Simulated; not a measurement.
C2CaN: results and run times by method

C2CaN (SMILES N#C[C][Ca]) has 4 atoms, and is taken here as neutral and with spin multiplicity 2. A run at the CCSD(T)/def2-SVP level (66 basis functions) needed 9.9 s, on 2 threads of an Arm Neoverse V1. Every run below took under a minute.

Neighbour distances: Ca–C 2.31 Å, C–N 1.20 Å, C–C 1.33 Å. Single points, run with an electronic-structure code. Settings: unrestricted. Hardware for each run: 2 threads of an Arm Neoverse V1.

Method   Basis                       Energy (hartree)  Correlation energy (hartree)  Dipole (D)  Wall time  Notes
PBE0     def2-TZVPD (147 functions)  −808.13503        –                             6.49        26 s       also forces
MP2      def2-TZVPP (129 functions)  −807.52039        −0.58737                      –           23 s       8 frozen orbitals
CCSD(T)  def2-SVP (66 functions)     −807.18919        −0.49372                      –           9.9 s      8 frozen orbitals

No ratio to PBE0/def2-TZVPD is drawn for MP2/def2-TZVPP or CCSD(T)/def2-SVP, since the runs differ in settings. ⟨S²⟩ of the unrestricted determinant reaches 2.07, against 0.75 for a pure spin state.

The CCSD(T)/def2-SVP run was launched with:
    dft run input.yaml --threads 2 --pin off --max-ram 4350MiB --events-out events.jsonl --progress --plain --runs-dir runs

Each time is the wall time of a single run on a shared host, where other jobs can slow it. The times of the program are those of a development build of December 2026. Unless noted, its times include a search for a lower state from other starts. The results hold for the settings shown, and need not be converged.
